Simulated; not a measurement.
# What PBE and r²SCAN cost for Pb3GeTe4

The system is a crystal of composition Pb3GeTe4. A run at the r²SCAN level (8 atoms, 4×4×4 k mesh) needed 12 s, on 2 threads of an Arm Neoverse V2. Every run below took under a minute.

Cell: 8 atoms, space group Pm-3m, edges of 6.421 Å, angles of 90°, 33.09 Å³ per atom. Single points with forces and stress, computed with an electronic-structure code. Settings: a 4×4×4 k mesh; no spin polarisation. Each run used 2 threads of an Arm Neoverse V2.
- PBE (plane waves to 420 eV with PAW; also bands on a path): 7.9 s; gap 0.38 eV, pressure 0.7 GPa
- r²SCAN (plane waves to 500 eV with PAW): 12 s; gap 0.46 eV, pressure 0.0 GPa

No cost ratio is given, since the runs differ in settings.

The r²SCAN run was launched with `dft run input.yaml --threads 2 --pin off --max-ram 3686MiB --backend cpu --events-out ev --progress --plain --runs-dir out`.

Each time is the wall time of a single run on a host shared with other jobs, which makes it rough. The times of the program are those of a development build of December 2026. Gaps are read on the k mesh, which can miss the band edges. Results belong to these settings; their convergence is not shown here.
